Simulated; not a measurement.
# C2H4F: results and run times by method

C2H4F (SMILES C[CH+]F) has 7 atoms, and is taken here with a charge of +1 and with spin multiplicity 3, which need not be its ground state. A run at the PBE0/def2-TZVPD level (150 basis functions) needed 7.8 s, on 1 thread of an Arm Neoverse V1. Every run below took under ten seconds.

Neighbour distances: C–F 1.25 Å, C–C 1.42 Å, C–H 1.10 to 1.11 Å. Single point, run with an electronic-structure code. Settings: def2-TZVPD (150 functions); unrestricted. PBE0 took 7.8 s on 1 thread of an Arm Neoverse V1. Result: energy −177.79735 hartree.

Another geometry was used too. Neighbour distances: C–F 1.26 Å, C–C 1.41 Å, C–H 1.09 to 1.11 Å. Single point, computed with an electronic-structure code. Settings: def2-SVP (62 functions); unrestricted; no search from other starts. r²SCAN-D4 took 3.0 s on 1 thread of an Arm Neoverse V1. Result: energy −177.69222 hartree.

The PBE0/def2-TZVPD run was launched with `dft run input.yaml --threads 1 --pin off --max-ram 2610MiB --events-out events.jsonl --progress --plain --runs-dir runs`.

Times are wall-clock times, each measured once on a host shared with other jobs, which makes it rough. The times of the program are those of a development build of December 2026. Unless noted, its times include a search for a lower state from other starts. Results belong to these settings; their convergence is not shown here.
